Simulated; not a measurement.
The cost of calculations on C5H9GeN

C5H9GeN (SMILES Cc1c[nH][c]([GeH3])c1) has 16 atoms, and is taken here as neutral and with spin multiplicity 1. A run at the r²SCAN-D4/def2-SVP level (161 basis functions) finished in 7.8 s, on 2 threads of an AMD EPYC (Zen 3). Every run below took under ten seconds.

Neighbour distances include: Ge–C 1.92 Å, C–N 1.36 to 1.37 Å, C–C 1.37 to 1.49 Å, Ge–H 1.49 to 1.50 Å. Single points, computed with an electronic-structure code. Hardware for each run: 2 threads of an AMD EPYC (Zen 3).

Method     Basis                     Energy (hartree)  HOMO–LUMO gap (eV)  Wall time  Notes
r²SCAN-D4  def2-SVP (161 functions)  −2327.09314       5.16                7.8 s      no search from other starts
HF         STO-3G (57 functions)     −2297.76249       –                   1.2 s

No cost ratio is given, since the runs differ in settings.

The r²SCAN-D4/def2-SVP run was launched with:
    dft run input.yaml --threads 2 --pin off --max-ram 5220MiB --events-out events.jsonl --progress --plain --runs-dir runs

Times are wall-clock times, each measured once on a host shared with other jobs, which makes it rough. The times of the program are those of a development build of December 2026. Unless noted, its times include a search for a lower state from other starts. The results hold for the settings shown, and need not be converged.
